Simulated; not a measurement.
# ZrSe2 at 9 levels of theory: results, times and hardware

ZrSe2 has 3 atoms, and is taken here as neutral and with spin multiplicity 3, which need not be its ground state. A run at the RPA@PBE/def2-TZVP level (136 basis functions) finished in 4.0 s, on 4 threads of an Intel Xeon Platinum 8259CL (Cascade Lake), building on an earlier run. Every run below took under a minute.

Neighbour distances: Zr–Se 2.40 Å. Single points, computed with an electronic-structure code. Settings: def2-TZVP (136 functions); unrestricted; no search from other starts; core potential; started from an earlier run. Each one ran with 4 threads of an Intel Xeon Platinum 8259CL (Cascade Lake).

| Method | Energy (hartree) | Correlation energy (hartree) | Wall time | Notes |
| --- | --- | --- | --- | --- |
| PBE-D4 | −4849.50489 | – | 2.7 s |  |
| revPBE-D4 | −4849.85739 | – | 2.6 s |  |
| B97M-V | −4849.32487 | – | 9.0 s |  |
| r²SCAN-D4 | −4850.20291 | – | 6.5 s |  |
| HF | −4846.26153 | – | 3.7 s |  |
| PBE0-D4 | −4849.61958 | – | 5.5 s |  |
| r²SCAN0-D4 | −4850.14347 | – | 8.0 s |  |
| ωB97M-V | −4849.82880 | – | 18 s |  |
| RPA@PBE | −4847.39858 | −1.20554 | 4.0 s | 18 frozen orbitals |

No ratio to PBE-D4 is drawn for the higher levels, because of a start from an earlier run. ⟨S²⟩ of the unrestricted determinant reaches 2.17, against 2.00 for a pure spin state.

The RPA@PBE run was launched with `dft run in.yaml --threads 4 --pin off --events-out ev --progress --plain --max-ram 3916MiB`.

Times are wall-clock times, each measured once on a host shared with other jobs, which makes it rough. The program was a development build of December 2026, and later builds may differ in speed. Results belong to these settings; their convergence is not shown here.
